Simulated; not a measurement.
# How long does PBE0 take for Sn2NH7?

Sn2NH7 has 10 atoms, and is taken here with a charge of −1 and with spin multiplicity 2. A run at the PBE0-D4/def2-TZVPD level (212 basis functions) finished in 20 s, on 4 threads of an Intel Xeon at 2.5 GHz, building on an earlier run.

Neighbour distances: Sn–N 2.05 Å, Sn–H 1.71 to 1.72 Å, N–H 1.02 Å. Single points, computed with an electronic-structure code. Settings: def2-TZVPD (212 functions); unrestricted; no search from other starts; core potential; started from an earlier run. Each one ran with 4 threads of an Intel Xeon at 2.5 GHz.
- PBE-D4: 13 s; energy −487.44818 hartree
- r²SCAN-D4: 20 s; energy −487.65342 hartree
- PBE0-D4: 20 s; energy −487.47026 hartree

No ratio to PBE-D4 is drawn for r²SCAN-D4 or PBE0-D4, because of a start from an earlier run. The highest filled level lies above zero in at least one run, where the extra charge is then held only by the finite basis.

The PBE0-D4 run was launched with `dft run in.yaml --threads 4 --pin off --events-out ev --progress --plain --max-ram 3916MiB`.

Times are wall-clock times, each measured once on a host shared with other jobs, which makes it rough. The program was a development build of December 2026, and later builds may differ in speed. The results hold for the settings shown, and need not be converged.
